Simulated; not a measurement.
# The cost of calculations on Si12HO23

The system is a supercell of composition Si12HO23 with a charge of −1 per cell. A run at the HSE06 level (36 atoms, 1×1×1 shifted k mesh) needed 29 s, on one NVIDIA H100 GPU and 2 threads of an AMD EPYC 7R13 (Zen 3), building on an earlier run. Every run below took under a minute.

Cell: 36 atoms, edges of 7.454, 7.454 and 10.042 Å, angles of 70.3°, 70.3° and 71.4°, 13.36 Å³ per atom. Single points with forces, run with an electronic-structure code. Settings: a 1×1×1 shifted k mesh; no spin polarisation. Each one ran with one NVIDIA H100 GPU and 2 threads of an AMD EPYC 7R13 (Zen 3).

| Method | Basis | Gap (eV) | Largest force (eV/Å) | Wall time | Notes |
| --- | --- | --- | --- | --- | --- |
| PBE | PAW (an earlier set), 550 eV | 3.59 | 0.031 | 5.0 s |  |
| r²SCAN | PAW (an earlier set), 500 eV | 3.98 | 0.446 | 4.8 s |  |
| HSE06 | PAW (an earlier set), 420 eV | 4.83 | 0.490 | 29 s | started from an earlier run; also populations and analysis of states |

No ratio to PBE is drawn for r²SCAN or HSE06, since the runs differ in settings.

Each time is the wall time of a single run on a host shared with other jobs, which makes it rough. Other jobs may have used the GPU too. The times of the program are those of a development build of December 2026. Gaps lie between the cell's highest filled and lowest empty level on the k mesh. The 1×1×1 mesh is coarse, and a denser one would cost more. The results hold for the settings shown, and need not be converged.
